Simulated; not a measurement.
# How long does CCSD(T) take for Si2O2?

Si2O2 has 4 atoms, and is taken here with a charge of −1 and with spin multiplicity 4, which need not be its ground state. A run at the CCSD(T)/def2-TZVPPD level (176 basis functions) took 33 s, on 4 threads of an Arm Neoverse V1, building on an earlier run.

Neighbour distances: Si–Si 2.44 Å, Si–O 1.72 Å. Single points, run with an electronic-structure code. Settings: unrestricted; no search from other starts. Each one ran with 4 threads of an Arm Neoverse V1.

| Method | Basis | Energy (hartree) | Correlation energy (hartree) | Wall time | Notes |
| --- | --- | --- | --- | --- | --- |
| PBE-D4 | def2-TZVPD (166 functions) | −729.11164 | – | 2.1 s | started from an earlier run |
| revPBE-D4 | def2-TZVPD (166 functions) | −729.39482 | – | 2.7 s | started from an earlier run |
| B97M-V | def2-TZVPD (166 functions) | −729.34196 | – | 7.5 s | started from an earlier run |
| r²SCAN-D4 | def2-TZVPD (166 functions) | −729.43000 | – | 4.8 s | started from an earlier run |
| HF | STO-3G (28 functions) | −718.61135 | – | 0.10 s |  |
| HSE06-D4 | def2-TZVPD (166 functions) | −729.12861 | – | 2.8 s | started from an earlier run |
| PBE0-D4 | def2-TZVPD (166 functions) | −729.14732 | – | 3.5 s | started from an earlier run |
| r²SCANh-D4 | def2-TZVPD (166 functions) | −729.41411 | – | 8.0 s | started from an earlier run |
| B2PLYP | def2-TZVPD (166 functions) | −729.21339 | – | 4.8 s | 12 frozen orbitals; started from an earlier run |
| MP2 | def2-TZVPD (166 functions) | −728.34207 | −0.65079 | 3.0 s | 12 frozen orbitals; started from an earlier run |
| RPA@PBE | def2-TZVPD (166 functions) | −728.67746 | −1.04447 | 2.9 s | 12 frozen orbitals; started from an earlier run |
| CCSD(T) | def2-TZVPPD (176 functions) | −728.39407 | −0.70244 | 33 s | 12 frozen orbitals; started from an earlier run |

No ratio to PBE-D4/def2-TZVPD is drawn for the higher levels, because of different settings or a start from an earlier run. The highest filled level lies above zero in at least one run, where the extra charge is then held only by the finite basis. The T1 diagnostic reaches 0.050, so coupled cluster is less dependable here than usual.

The CCSD(T)/def2-TZVPPD run was launched with `dft run in.yaml --threads 4 --pin off --events-out ev --progress --plain --max-ram 3916MiB`.

Each time is the wall time of a single run on a host shared with other jobs, which makes it rough. The program was a development build of December 2026, and later builds may differ in speed. The results hold for the settings shown, and need not be converged.
